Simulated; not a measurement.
# Timings for C3H8MgO: HF and r²SCAN

C3H8MgO (SMILES CC1C[O+]1[MgH2-]) has 13 atoms, and is taken here as neutral and with spin multiplicity 1. A run at the r²SCAN-D4/def2-SVP level (114 basis functions) took 7.3 s, on 2 threads of an Intel Xeon at 2.5 GHz (Skylake/Cascade Lake).

Neighbour distances include: Mg–O 2.10 Å, C–O 1.39 to 1.40 Å, C–C 1.46 to 1.50 Å, Mg–H 1.63 to 1.66 Å. Single points, run with an electronic-structure code. Each run used 2 threads of an Intel Xeon at 2.5 GHz (Skylake/Cascade Lake).

| Method | Basis | Energy (hartree) | Wall time | Notes |
| --- | --- | --- | --- | --- |
| r²SCAN-D4 | def2-SVP (114 functions) | −394.00511 | 7.3 s | no search from other starts |
| HF | STO-3G (37 functions) | −387.75260 | 1.1 s |  |

No ratio is drawn from the two times, since the runs differ in settings.

The r²SCAN-D4/def2-SVP run was launched with `dft run input.yaml --threads 2 --pin off --max-ram 4350MiB --events-out events.jsonl --progress --plain --runs-dir runs`.

Times are wall-clock times, each measured once on a shared host, where other jobs can slow it. The program was a development build of December 2026, and later builds may differ in speed. Unless noted, its times include a search for a lower state from other starts. The results hold for the settings shown, and need not be converged.
